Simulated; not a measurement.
# SrLa2S4 at 2 levels of theory: results, times and hardware

The system is a crystal of composition SrLa2S4. A relaxation of cell and atoms at the r²SCAN+rVV10 level (7 atoms, 6×6×4 k mesh) needed 2.6 min, on 4 threads of an Arm Neoverse V1. Every run below took under five minutes.

Starting cell: 7 atoms, space group C2/m, edges of 7.814, 7.814 and 7.287 Å, angles of 114.9°, 114.9° and 31.2°, 29.58 Å³ per atom. Relaxation of cell and atoms, run with an electronic-structure code. Further output: fields on a grid. Settings: plane waves to 500 eV with PAW; a 6×6×4 k mesh; no spin polarisation. r²SCAN+rVV10 took 2.6 min on 4 threads of an Arm Neoverse V1. Result: relaxed volume 30.18 Å³/atom, gap 2.71 eV.

Starting cell: 7 atoms, space group P1, edges of 7.850, 7.847 and 7.302 Å, angles of 113.2°, 113.3° and 31°, 30.19 Å³ per atom. Relaxation of cell and atoms, run with an electronic-structure code. Settings: plane waves to 420 eV with PAW; a 4×4×4 k mesh; no spin polarisation. PBEsol took 51 s on 4 threads of an Arm Neoverse V1. Result: relaxed volume 29.58 Å³/atom, gap 2.23 eV.

The r²SCAN+rVV10 run was launched with `dft run input.yaml --threads 4 --pin off --max-ram 4608MiB --backend cpu --events-out ev --progress --plain --runs-dir out`.

Times are wall-clock times, each measured once on a shared host, where other jobs can slow it. The program was a development build of December 2026, and later builds may differ in speed. Gaps are read on the k mesh, which can miss the band edges. Results belong to these settings; their convergence is not shown here.
